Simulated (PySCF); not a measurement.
# The cost of calculations on C4H3F5O

C4H3F5O (SMILES FC(F)(F)C1OCC1(F)F) has 13 atoms, and is taken here as neutral and with spin multiplicity 1. An NMR calculation at the PBE0/pcSseg-1 level (185 basis functions) finished in 26 s in PySCF, on 1 thread of an Arm Neoverse V1.

Neighbour distances: C–F 1.33 to 1.35 Å, C–O 1.42 to 1.43 Å, C–C 1.53 to 1.54 Å, C–H 1.09 to 1.10 Å. NMR calculations, computed with PySCF 2.14.0 (with in-house routines). Settings: pcSseg-1 (185 functions); density fitting. Hardware for each run: 1 thread of an Arm Neoverse V1.
- OPBE: 34 s; mean C shielding 81.3 ppm, mean H shielding 26.50 ppm, HOMO–LUMO gap 6.72 eV
- PBE0 (also field gradients): 26 s; mean C shielding 78.9 ppm, mean H shielding 26.57 ppm, HOMO–LUMO gap 9.39 eV

No cost ratio is given, since the runs differ in settings.

Each time is the wall time of a single run on a shared host, where other jobs can slow it. The results hold for the settings shown, and need not be converged.
